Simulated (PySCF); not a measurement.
# How long does PBE0 take for C5H14BN?

C5H14BN (SMILES BN(C)CC(C)C) has 21 atoms, and is taken here as neutral and with spin multiplicity 1. A TDDFT calculation at the PBE0/def2-SVPD level (252 basis functions) took 43 s in PySCF, on 1 thread of an Arm Neoverse V2. Every run below took under a minute.

Neighbour distances include: C–N 1.45 Å, B–N 1.38 Å, C–C 1.53 to 1.54 Å, C–H 1.09 to 1.10 Å. TDDFT calculations with polarisability, computed with PySCF 2.14.0 (with in-house routines). Settings: def2-SVPD (252 functions); density fitting. Each one ran with 1 thread of an Arm Neoverse V2.

| Method | Lowest singlet excitation (eV) | HOMO–LUMO gap (eV) | Wall time | Notes |
| --- | --- | --- | --- | --- |
| CAM-B3LYP | 6.86 | 9.81 | 53 s | 3 singlets; also fields on a grid |
| PBE0 | 6.66 | 7.50 | 43 s | 6 singlets and 2 triplets |

No cost ratio is given, since the runs differ in settings.

Times are wall-clock times, each measured once on a host shared with other jobs, which makes it rough. The results hold for the settings shown, and need not be converged.
